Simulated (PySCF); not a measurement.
# LaH3S3 at 2 levels of theory: results, times and hardware

LaH3S3 has 7 atoms, and is taken here with a charge of −1 and with spin multiplicity 1. A run at the TPSS level (100 basis functions) took 6.2 s in PySCF, on 2 threads of an Intel Xeon 6975P-C (Granite Rapids), building on an earlier run. Every run below took under ten seconds.

Neighbour distances: La–S 2.95 Å, S–H 1.35 Å. Single points with forces, run with PySCF 2.14.0. Settings: La lcecp-0-SVP with ECP47, S def2-SVP, H def2-SVP (100 functions); density fitting; one f electron in the core, outside the multiplicity; started from an earlier run. Each one ran with 2 threads of an Intel Xeon 6975P-C (Granite Rapids).
- revPBE: 4.5 s; energy −1222.12063 hartree, HOMO–LUMO gap 3.00 eV
- TPSS: 6.2 s; energy −1222.39132 hartree, HOMO–LUMO gap 3.25 eV

No ratio is drawn from the two times, because of a start from an earlier run.

The TPSS run was launched with `OMP_NUM_THREADS=2 python run.py`.

Each time is the wall time of a single run on a host shared with other jobs, which makes it rough. Results belong to these settings; their convergence is not shown here.
